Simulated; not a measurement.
The cost of calculations on BSiNH6ClF

BSiNH6ClF has 11 atoms, and is taken here as neutral and with spin multiplicity 1. A geometry optimisation at the PBE0-D4/def2-SVP level (108 basis functions) finished in 57 s, on 2 threads of an Intel Xeon 6975P-C (Granite Rapids).

Neighbour distances at the start include: B–Cl 1.77 Å, Si–N 1.75 Å, B–F 1.33 Å, B–N 1.48 Å. No bond of normal length joins BSiNH4ClF and H2, which come within 2.22 Å. Geometry optimisation, run with an electronic-structure code. Settings: 6-31G* (95 functions). B3LYP-D4 took 1.9 min on 2 threads of an Arm Neoverse V1. Result: energy −932.89627 hartree, dipole 2.46 D.

Neighbour distances at the start include: B–Cl 1.76 Å, Si–N 1.76 Å, B–F 1.32 Å, B–N 1.47 Å. No bond of normal length joins BSiNH4ClF and H2, which come within 2.19 Å. Geometry optimisation, computed with an electronic-structure code. Settings: def2-SVP (108 functions). PBE0-D4 took 57 s on 2 threads of an Intel Xeon 6975P-C (Granite Rapids). Result: energy −932.04412 hartree, dipole 2.19 D.

The PBE0-D4/def2-SVP run was launched with:
    dft run input.yaml --threads 2 --pin off --max-ram 3072MiB --backend cpu --events-out ev --progress --plain --runs-dir out

Each time is the wall time of a single run on a host shared with other jobs, which makes it rough. The program was a development build of December 2026, and later builds may differ in speed. Unless noted, its times include a search for a lower state from other starts. The results hold for the settings shown, and need not be converged.
